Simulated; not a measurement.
# The cost of calculations on CH5FGeSn

CH5FGeSn has 9 atoms, and is taken here as neutral and with spin multiplicity 1. A run at the CCSD(T)/def2-SVP level (111 basis functions) finished in 19 s, on 2 threads of an Arm Neoverse V1. Every run below took under a minute.

Neighbour distances include: Sn–Ge 2.70 Å, Sn–F 2.35 Å, Sn–C 2.23 Å, Ge–F 1.91 Å. Single points, run with an electronic-structure code. Settings: core potential. Each run used 2 threads of an Arm Neoverse V1.

| Method | Basis | Energy (hartree) | Correlation energy (hartree) | Wall time | Notes |
| --- | --- | --- | --- | --- | --- |
| MP2 | def2-TZVPP (230 functions) | −2430.01386 | −1.00229 | 7.5 s | 15 frozen orbitals |
| CCSD(T) | def2-SVP (111 functions) | −2429.28351 | −0.71475 | 19 s | 15 frozen orbitals |

No cost ratio is given, since the runs differ in settings.

The CCSD(T)/def2-SVP run was launched with `dft run input.yaml --threads 2 --pin off --max-ram 4350MiB --events-out events.jsonl --progress --plain --runs-dir runs`.

Times are wall-clock times, each measured once on a host shared with other jobs, which makes it rough. The times of the program are those of a development build of December 2026. Unless noted, its times include a search for a lower state from other starts. Results belong to these settings; their convergence is not shown here.
